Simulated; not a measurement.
BSiH2F2 at 4 levels of theory: results, times and hardware

BSiH2F2 (SMILES FB(F)[SiH2]) has 6 atoms, and is taken here as neutral and with spin multiplicity 2. A run at the MP2/def2-TZVPP level (163 basis functions) took 2.9 s, on 2 threads of an Intel Xeon Platinum 8259CL (Cascade Lake).

Neighbour distances: B–Si 1.99 Å, B–F 1.33 Å, Si–H 1.48 Å. Single points, computed with an electronic-structure code. Settings: unrestricted. Hardware for each run: 2 threads of an Intel Xeon Platinum 8259CL (Cascade Lake).

Method   Basis                       Energy (hartree)  Correlation energy (hartree)  Dipole (D)  Wall time  Notes
PBE0     def2-TZVPD (178 functions)  −515.05396        –                             1.43        7.2 s      also forces
MP2      def2-TZVPP (163 functions)  −514.53920        −0.69170                      –           2.9 s      8 frozen orbitals
CCSD(T)  def2-SVP (70 functions)     −514.03338        −0.56923                      –           5.1 s      8 frozen orbitals

No ratio to PBE0/def2-TZVPD is drawn for MP2/def2-TZVPP or CCSD(T)/def2-SVP, since the runs differ in settings.

Another geometry was used too. Neighbour distances: B–Si 1.90 Å, B–F 1.34 Å, Si–H 1.46 Å. Single point, computed with an electronic-structure code. Settings: def2-SVP (70 functions); unrestricted; no search from other starts. r²SCAN-D4 took 1.6 s on 2 threads of an Intel Xeon Platinum 8259CL (Cascade Lake). Result: energy −514.89820 hartree.

The MP2/def2-TZVPP run was launched with:
    dft run input.yaml --threads 2 --pin off --max-ram 4350MiB --events-out events.jsonl --progress --plain --runs-dir runs

Times are wall-clock times, each measured once on a shared host, where other jobs can slow it. The program was a development build of December 2026, and later builds may differ in speed. Unless noted, its times include a search for a lower state from other starts. The results hold for the settings shown, and need not be converged.
